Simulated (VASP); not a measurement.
# Timings for W8GeC8H4: PBEsol and r²SCAN

The system is a slab of composition W8GeC8H4. A run at the r²SCAN-D3(BJ) level (21 atoms, 2×2×1 k mesh) took 40 min in VASP, with 1 MPI rank on an AMD EPYC (Zen 5).

Cell: 21 atoms, edges of 5.776, 5.651 and 16.169 Å, angles of 90°. Single point with forces and stress, run with VASP 6.6.1. Settings: plane waves to 520 eV with PAW (C, Ge_d, H, W_sv); a 4×5×1 k mesh; no spin polarisation. PBEsol took 20 min with 1 MPI rank on an AMD EPYC (Zen 5). Result: no gap, largest force 0.773 eV/Å.

The forces show that the atoms are well away from equilibrium.

Another structure of this composition: 21 atoms, edges of 5.672, 5.672 and 19.180 Å, angles of 90°, 90° and 120°. Single point with forces and stress, run with VASP 6.6.1. Settings: plane waves to 580 eV with PAW (C, Ge_d, H, W_sv); a 2×2×1 k mesh; no spin polarisation. r²SCAN-D3(BJ) took 40 min with 1 MPI rank on an AMD EPYC (Zen 5). Result: no gap, largest force 5.285 eV/Å.

The forces show that the atoms are well away from equilibrium. The time of r²SCAN-D3(BJ) includes a first step with PBE, which took 12 min.

Each step of the r²SCAN-D3(BJ) run was launched with `mpirun -np 1 vasp_std > vasp.out`.

Each time is the wall time of a single run on a host shared with other jobs, which makes it rough. The 2×2×1 mesh is coarse, and a denser one would cost more. The results hold for the settings shown, and need not be converged.
